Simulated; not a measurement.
# C2H12N2Si2 at 3 levels of theory: results, times and hardware

C2H12N2Si2 (SMILES CCN[SiH2]N[SiH3]) has 18 atoms, and is taken here as neutral and with spin multiplicity 1. A run at the CCSD(T)/def2-SVP level (152 basis functions) finished in 24 s, on 4 threads of an Arm Neoverse V2. Every run below took under a minute.

Neighbour distances include: Si–N 1.73 to 1.74 Å, C–N 1.45 Å, C–C 1.52 Å, Si–H 1.49 to 1.50 Å. Single points, computed with an electronic-structure code. Hardware for each run: 4 threads of an Arm Neoverse V2.

| Method | Basis | Energy (hartree) | Correlation energy (hartree) | Wall time | Notes |
| --- | --- | --- | --- | --- | --- |
| MP2 | def2-TZVPP (376 functions) | −770.69618 | −1.02957 | 9.0 s | 14 frozen orbitals |
| CCSD(T) | def2-SVP (152 functions) | −770.17260 | −0.93586 | 24 s | 14 frozen orbitals |

No ratio is drawn from the two times, since the runs differ in settings.

Another geometry was used too. Neighbour distances include: Si–N 1.72 to 1.73 Å, C–N 1.44 Å, C–C 1.53 Å, Si–H 1.46 to 1.47 Å. Single point, computed with an electronic-structure code. Settings: def2-SVP (152 functions); no search from other starts. r²SCAN-D4 took 1.8 s on 4 threads of an Arm Neoverse V2. Result: energy −771.48684 hartree.

The CCSD(T)/def2-SVP run was launched with `dft run input.yaml --threads 4 --pin off --max-ram 7830MiB --events-out events.jsonl --progress --plain --runs-dir runs`.

Times are wall-clock times, each measured once on a host shared with other jobs, which makes it rough. The program was a development build of December 2026, and later builds may differ in speed. Unless noted, its times include a search for a lower state from other starts. The results hold for the settings shown, and need not be converged.
